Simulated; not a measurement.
# How long does CCSD(T) take for AlB2SiH7O?

AlB2SiH7O (SMILES BOB[SiH2][AlH2]) has 12 atoms, and is taken here as neutral and with spin multiplicity 1. A run at the CCSD(T)/def2-TZVPP level (275 basis functions) needed 2.0 min, on 4 threads of an Arm Neoverse V2. Every run below took under five minutes.

Neighbour distances include: Al–Si 2.46 Å, B–Si 2.02 Å, B–O 1.33 Å, Si–H 1.49 Å. Single points, run with an electronic-structure code. Hardware for each run: 4 threads of an Arm Neoverse V2.

| Method | Basis | Energy (hartree) | Correlation energy (hartree) | HOMO–LUMO gap (eV) | Dipole (D) | Wall time | Notes |
| --- | --- | --- | --- | --- | --- | --- | --- |
| PBE-D4 | def2-TZVPP (275 functions) | −660.68665 | – | 3.18 | 0.06 | 2.4 s | also forces |
| r²SCAN-D4 | def2-TZVPP (275 functions) | −661.01627 | – | 3.61 | 0.07 | 4.5 s | also forces |
| B3LYP-D4 | def2-TZVPP (275 functions) | −661.22537 | – | 4.61 | 0.09 | 4.7 s | also forces |
| PBE0-D4 | def2-TZVPP (275 functions) | −660.75540 | – | 4.97 | – | 2.8 s |  |
| ωB97X-V | def2-TZVPP (275 functions) | −661.02336 | – | 9.07 | – | 7.5 s |  |
| B2PLYP | def2-TZVPP (275 functions) | −660.80115 | – | – | – | 5.5 s | 13 frozen orbitals |
| MP2 | def2-QZVPP (521 functions) | −659.96704 | −0.68059 | – | – | 20 s | 13 frozen orbitals |
| CCSD(T) | def2-TZVPP (275 functions) | −659.98637 | −0.72218 | – | – | 2.0 min | 13 frozen orbitals |

With matching settings and hardware, r²SCAN-D4/def2-TZVPP took about 1.9 times as long as PBE-D4/def2-TZVPP, and B3LYP-D4/def2-TZVPP about 2.0 times. No ratio to PBE-D4/def2-TZVPP is drawn for the other higher levels, since the runs differ in settings.

The CCSD(T)/def2-TZVPP run was launched with `dft run in.yaml --threads 4 --pin off --events-out ev --progress --plain --max-ram 10444MiB`.

Times are wall-clock times, each measured once on a shared host, where other jobs can slow it. The program was a development build of December 2026, and later builds may differ in speed. Unless noted, its times include a search for a lower state from other starts. Results belong to these settings; their convergence is not shown here.
